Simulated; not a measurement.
What PBE and PBE0 cost for C18H19NOS

C18H19NOS (SMILES CC(=O)SCCCCn1c2ccccc2c2ccccc21) has 40 atoms, and is taken here as neutral and with spin multiplicity 3, which need not be its ground state. A run at the PBE0-D4/def2-TZVP level (771 basis functions) needed 28 s, on one NVIDIA H100 GPU and 2 threads of an AMD EPYC 7R13 (Zen 3).

Neighbour distances include: C–S 1.81 to 1.83 Å, C–O 1.22 Å, C–N 1.39 to 1.45 Å, C–C 1.40 to 1.53 Å. Single points, computed with an electronic-structure code. Settings: def2-TZVP (771 functions); unrestricted; no search from other starts; density fitting. Hardware for each run: one NVIDIA H100 GPU and 2 threads of an AMD EPYC 7R13 (Zen 3).

Method   Energy (hartree)  Wall time  Notes
PBE-D4   −1224.59487       19 s       started from an earlier run
PBE0-D4  −1224.67799       28 s

No cost ratio is given, since the runs differ in settings.

The PBE0-D4 run was launched with:
    dft run in.yaml --threads 2 --pin off --events-out ev --progress --plain --max-ram 20480MiB --backend cuda --devices 0, --max-vram 18GiB

Each time is the wall time of a single run on a shared host, where other jobs can slow it. Other jobs may have used the GPU too. The program was a development build of December 2026, and later builds may differ in speed. Results belong to these settings; their convergence is not shown here.
